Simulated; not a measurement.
# C6H18ClN3Sn: results and run times by method

C6H18ClN3Sn (SMILES C[N](C)[Sn]([Cl])([N](C)C)[N](C)C) has 29 atoms, and is taken here as neutral and with spin multiplicity 1. A run at the CCSD(T)/def2-TZVPP level (623 basis functions) needed 1.8 min, on one NVIDIA H100 GPU and 11 threads of an AMD EPYC 7R13 (Zen 3).

Neighbour distances: Sn–Cl 2.34 Å, Sn–N 2.00 to 2.01 Å, C–N 1.44 Å, C–H 1.09 to 1.10 Å. Single points, computed with an electronic-structure code. Settings: core potential. Each run used one NVIDIA H100 GPU and 11 threads of an AMD EPYC 7R13 (Zen 3).

| Method | Basis | Energy (hartree) | Correlation energy (hartree) | HOMO–LUMO gap (eV) | Dipole (D) | Wall time | Notes |
| --- | --- | --- | --- | --- | --- | --- | --- |
| LDA | def2-TZVPP (623 functions) | −1072.99744 | – | 3.08 | – | 2.5 s |  |
| BLYP-D4 | def2-TZVPP (623 functions) | −1078.22028 | – | 3.23 | – | 2.5 s |  |
| B97M-V | def2-TZVPP (623 functions) | −1078.28760 | – | 3.86 | – | 3.6 s |  |
| r²SCAN-D4 | def2-TZVPP (623 functions) | −1078.24080 | – | 3.72 | 2.45 | 3.3 s | also forces |
| HSE06-D4 | def2-TZVPP (623 functions) | −1077.78299 | – | 4.79 | – | 3.2 s |  |
| PBE0-D4 | def2-TZVPP (623 functions) | −1077.81752 | – | 5.56 | – | 2.7 s |  |
| r²SCANh-D4 | def2-TZVPP (623 functions) | −1078.21110 | – | 4.57 | – | 2.9 s |  |
| B2PLYP | def2-TZVPP (623 functions) | −1077.72388 | – | – | – | 3.8 s | 18 frozen orbitals |
| MP2 | def2-QZVPP (1205 functions) | −1076.66037 | −2.55898 | – | – | 8.0 s | 18 frozen orbitals |
| RPA@PBE | def2-TZVPP (623 functions) | −1077.49343 | −3.55935 | – | – | 5.5 s | 18 frozen orbitals |
| CCSD(T) | def2-TZVPP (623 functions) | −1076.46080 | −2.39436 | – | – | 1.8 min | 18 frozen orbitals |

No ratio to LDA/def2-TZVPP is drawn for the higher levels, because of different settings or a GPU on a shared host.

The CCSD(T)/def2-TZVPP run was launched with `dft run in.yaml --threads 11 --pin off --events-out ev --progress --plain --max-ram 110592MiB --backend cuda --devices 0, --max-vram 75GiB`.

Times are wall-clock times, each measured once on a host shared with other jobs, which makes it rough. The times of the program are those of a development build of December 2026. Unless noted, its times include a search for a lower state from other starts. The results hold for the settings shown, and need not be converged.
